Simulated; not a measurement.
# InH2OF: results and run times by method

InH2OF has 5 atoms, and is taken here with a charge of −1 and with spin multiplicity 2. A run at the MP2/def2-TZVPP level (140 basis functions) finished in 3.9 s, on 1 thread of an Arm Neoverse V2.

Neighbour distances: In–F 2.06 Å, In–O 2.11 Å, In–H 1.84 Å, O–H 0.97 Å. Single points, computed with an electronic-structure code. Settings: def2-TZVPP (140 functions); unrestricted; core potential. Each one ran with 1 thread of an Arm Neoverse V2.

| Method | Energy (hartree) | Correlation energy (hartree) | Wall time | Notes |
| --- | --- | --- | --- | --- |
| PBE | −366.38859 | – | 3.6 s |  |
| r²SCAN | −366.55679 | – | 9.3 s |  |
| HF | −364.81268 | – | 2.3 s |  |
| B3LYP | −366.63429 | – | 4.5 s |  |
| ωB97M-V | −366.45576 | – | 17 s |  |
| MP2 | −365.60676 | −0.79407 | 3.9 s | 6 frozen orbitals |

No ratio to PBE is drawn for the higher levels, because of searches for a lower state.

The MP2 run was launched with `dft run input.yaml --threads 1 --pin off --max-ram 3480MiB --events-out events.jsonl --progress --plain --runs-dir runs`.

Each time is the wall time of a single run on a host shared with other jobs, which makes it rough. The program was a development build of December 2026, and later builds may differ in speed. Unless noted, its times include a search for a lower state from other starts. The results hold for the settings shown, and need not be converged.
